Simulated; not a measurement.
# Timings for C35H36: PBE, PBE0 and more

C35H36 has 71 atoms, and is taken here with a charge of −1 and with spin multiplicity 2. A run at the PBE0-D4/def2-SVP level (670 basis functions) took 24 s, on one NVIDIA H100 GPU and 2 threads of an AMD EPYC 7R13 (Zen 3). Every run below took under a minute.

Neighbour distances: C–C 1.53 to 1.56 Å, C–H 1.11 Å. Single points, computed with an electronic-structure code. Settings: def2-SVP (670 functions); unrestricted; no search from other starts; density fitting. Each run used one NVIDIA H100 GPU and 2 threads of an AMD EPYC 7R13 (Zen 3).
- LDA (started from an earlier run): 19 s; energy −1342.27495 hartree
- PBE-D4 (started from an earlier run): 18 s; energy −1352.96823 hartree
- PBE0-D4: 24 s; energy −1353.17953 hartree

No ratio to PBE-D4 is drawn for PBE0-D4, since the runs differ in settings. The highest filled level lies above zero in at least one run, where the extra charge is then held only by the finite basis.

The PBE0-D4 run was launched with `dft run in.yaml --threads 2 --pin off --events-out ev --progress --plain --max-ram 32768MiB --backend cuda --devices 0, --max-vram 18GiB`.

Times are wall-clock times, each measured once on a host shared with other jobs, which makes it rough. Other jobs may have used the GPU too. The program was a development build of December 2026, and later builds may differ in speed. The results hold for the settings shown, and need not be converged.
